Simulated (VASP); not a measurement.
# HgCd3Te4 at 3 levels of theory: results, times and hardware

The system is a crystal of composition HgCd3Te4. A run at the r²SCAN level (8 atoms, 8×8×4 k mesh) finished in 28 min in VASP, with 1 MPI rank on an AMD EPYC (Zen 5).

Cell: 8 atoms, space group P-4m2, edges of 4.687, 4.687 and 13.243 Å, angles of 90°, 36.37 Å³ per atom. Single points with forces and stress, computed with VASP 6.6.1. Settings: an 8×8×4 k mesh; no spin polarisation.

| Method | Basis | Gap (eV) | Pressure (GPa) | Largest force (eV/Å) | Wall time | Hardware |
| --- | --- | --- | --- | --- | --- | --- |
| LDA | PAW (Cd, Hg, Te), 500 eV | none | −3.4 | 0.018 | 6.3 min | 1 MPI rank, AMD EPYC (Zen 5) |
| PBE | PAW (Cd, Hg, Te), 500 eV | 0.18 | 0.1 | 0.001 | 6.8 min | 1 MPI rank, Intel Xeon |
| r²SCAN | PAW (Cd, Hg, Te), 550 eV | 0.59 | −1.0 | 0.022 | 28 min | 1 MPI rank, AMD EPYC (Zen 5) |

No ratio to PBE is drawn for r²SCAN, since the runs differ in hardware and settings. The time of r²SCAN includes a first step with PBE, which took 7.8 min.

Each step of the r²SCAN run was launched with `mpirun -np 1 vasp_std > vasp.out`.

Each time is the wall time of a single run on a shared host, where other jobs can slow it. Gaps are read on the k mesh, which can miss the band edges. The results hold for the settings shown, and need not be converged.
